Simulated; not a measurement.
# What PBE and CCSD(T) cost for TiSi2NH6Cl3

TiSi2NH6Cl3 has 13 atoms, and is taken here as neutral and with spin multiplicity 1. A run at the CCSD(T)/def2-TZVPP level (389 basis functions) finished in 12 s, on one NVIDIA H100 GPU and 4 threads of an AMD EPYC 7R13 (Zen 3). Every run below took under a minute.

Neighbour distances include: Ti–Cl 2.18 to 2.19 Å, Ti–Si 3.07 to 3.19 Å, Ti–N 1.84 Å, Si–N 1.76 Å. The geometry need not be a minimum. Single points, run with an electronic-structure code. Each one ran with one NVIDIA H100 GPU and 4 threads of an AMD EPYC 7R13 (Zen 3).

| Method | Basis | Energy (hartree) | Correlation energy (hartree) | HOMO–LUMO gap (eV) | Wall time | Notes |
| --- | --- | --- | --- | --- | --- | --- |
| BLYP-D4 | def2-TZVPP (389 functions) | −2867.82826 | – | – | 2.4 s |  |
| PBE-D4 | def2-TZVPP (389 functions) | −2866.65772 | – | – | 1.7 s |  |
| B97M-V | def2-TZVPP (389 functions) | −2867.07402 | – | – | 3.0 s |  |
| r²SCAN-D4 | def2-TZVPP (389 functions) | −2867.60686 | – | – | 2.5 s |  |
| B3LYP-D4 | def2-TZVPP (389 functions) | −2867.92682 | – | – | 2.3 s |  |
| PBE0-D4 | def2-TZVPP (389 functions) | −2866.83122 | – | 5.31 | 2.4 s |  |
| ωB97M-V | def2-TZVPP (389 functions) | −2867.58220 | – | – | 3.4 s |  |
| B2PLYP | def2-TZVPP (389 functions) | −2866.95678 | – | – | 3.1 s | 31 frozen orbitals |
| MP2 | def2-QZVPP (680 functions) | −2864.75290 | −1.60409 | – | 4.7 s | 31 frozen orbitals |
| RPA@PBE | def2-TZVPP (389 functions) | −2865.35989 | −2.43885 | – | 3.2 s | 31 frozen orbitals |
| CCSD(T) | def2-TZVPP (389 functions) | −2864.70007 | −1.62604 | – | 12 s | 31 frozen orbitals |

No ratio to PBE-D4/def2-TZVPP is drawn for the higher levels, because of different settings or a GPU on a shared host.

The CCSD(T)/def2-TZVPP run was launched with `dft run in.yaml --threads 4 --pin off --events-out ev --progress --plain --max-ram 46080MiB --backend cuda --devices 0, --max-vram 37GiB`.

Each time is the wall time of a single run on a host shared with other jobs, which makes it rough. Other jobs may have used the GPU too. The program was a development build of December 2026, and later builds may differ in speed. Unless noted, its times include a search for a lower state from other starts. The results hold for the settings shown, and need not be converged.
